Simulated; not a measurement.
# The cost of calculations on C2Na2S

C2Na2S has 5 atoms, and is taken here as neutral and with spin multiplicity 1. A run at the CCSD(T)/def2-TZVP level (163 basis functions) needed 59 s, on 2 threads of an Arm Neoverse V1.

Neighbour distances: Na–S 2.73 Å, C–S 1.70 Å, Na–C 2.25 to 2.52 Å, C–C 1.27 Å. Single points, run with an electronic-structure code. Hardware for each run: 2 threads of an Arm Neoverse V1.
- PBE0 (def2-TZVPD, 190 functions; also forces): 6.9 s; energy −798.57323 hartree, HOMO–LUMO gap 2.96 eV, dipole 4.05 D
- CCSD(T) (def2-TZVP, 163 functions; 9 frozen orbitals): 59 s; energy −797.86581 hartree, correlation energy −0.87636 hartree

No cost ratio is given, since the runs differ in settings.

Another geometry was used too. Neighbour distances: Na–S 2.61 Å, C–S 1.72 Å, Na–C 2.21 to 2.42 Å, C–C 1.23 Å. Single point, run with an electronic-structure code. Settings: def2-SVP (76 functions); no search from other starts. r²SCAN-D4 took 1.9 s on 2 threads of an Arm Neoverse V1. Result: energy −798.53492 hartree.

The CCSD(T)/def2-TZVP run was launched with `dft run input.yaml --threads 2 --pin off --max-ram 4350MiB --events-out events.jsonl --progress --plain --runs-dir runs`.

Each time is the wall time of a single run on a shared host, where other jobs can slow it. The times of the program are those of a development build of December 2026. Unless noted, its times include a search for a lower state from other starts. Results belong to these settings; their convergence is not shown here.
